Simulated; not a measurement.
# What HF and r²SCAN cost for C4H2Mg

C4H2Mg has 7 atoms, and is taken here as neutral and with spin multiplicity 1. A run at the r²SCAN-D4/def2-SVP level (84 basis functions) needed 2.4 s, on 1 thread of an Intel Xeon 6975P-C (Granite Rapids). Every run below took under ten seconds.

Neighbour distances: Mg–C 2.23 Å, C–C 1.22 to 1.35 Å, C–H 1.05 to 1.08 Å. Single points, run with an electronic-structure code. Hardware for each run: 1 thread of an Intel Xeon 6975P-C (Granite Rapids).

| Method | Basis | Energy (hartree) | Wall time | Notes |
| --- | --- | --- | --- | --- |
| r²SCAN-D4 | def2-SVP (84 functions) | −353.22765 | 2.4 s | no search from other starts |
| HF | STO-3G (31 functions) | −347.58594 | 0.22 s |  |

No cost ratio is given, since the runs differ in settings.

The r²SCAN-D4/def2-SVP run was launched with `dft run input.yaml --threads 1 --pin off --max-ram 2610MiB --events-out events.jsonl --progress --plain --runs-dir runs`.

Each time is the wall time of a single run on a host shared with other jobs, which makes it rough. The times of the program are those of a development build of December 2026. Unless noted, its times include a search for a lower state from other starts. The results hold for the settings shown, and need not be converged.
